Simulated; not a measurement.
# Timings for C4H6FNSi: r²SCAN, CCSD(T) and more

C4H6FNSi (SMILES Fc1[nH]ccc1[SiH3]) has 13 atoms, and is taken here as neutral and with spin multiplicity 1. A run at the CCSD(T)/def2-SVP level (132 basis functions) finished in 33 s, on 2 threads of an Arm Neoverse V1. Every run below took under a minute.

Neighbour distances include: Si–C 1.86 Å, C–F 1.34 Å, C–N 1.37 to 1.39 Å, C–C 1.38 to 1.45 Å. Single points, run with an electronic-structure code. Each run used 2 threads of an Arm Neoverse V1.

| Method | Basis | Energy (hartree) | Correlation energy (hartree) | Wall time | Notes |
| --- | --- | --- | --- | --- | --- |
| MP2 | def2-TZVPP (312 functions) | −599.09768 | −1.20886 | 13 s | 11 frozen orbitals |
| CCSD(T) | def2-SVP (132 functions) | −598.48576 | −1.05285 | 33 s | 11 frozen orbitals |

No ratio is drawn from the two times, since the runs differ in settings.

Another geometry was used too. Neighbour distances include: Si–C 1.87 Å, C–F 1.34 Å, C–N 1.35 to 1.37 Å, C–C 1.36 to 1.42 Å. Single point, run with an electronic-structure code. Settings: def2-SVP (132 functions); no search from other starts. r²SCAN-D4 took 3.6 s on 2 threads of an Arm Neoverse V1. Result: energy −599.59141 hartree, HOMO–LUMO gap 5.40 eV.

The CCSD(T)/def2-SVP run was launched with `dft run input.yaml --threads 2 --pin off --max-ram 5220MiB --events-out events.jsonl --progress --plain --runs-dir runs`.

Times are wall-clock times, each measured once on a shared host, where other jobs can slow it. The program was a development build of December 2026, and later builds may differ in speed. Unless noted, its times include a search for a lower state from other starts. Results belong to these settings; their convergence is not shown here.
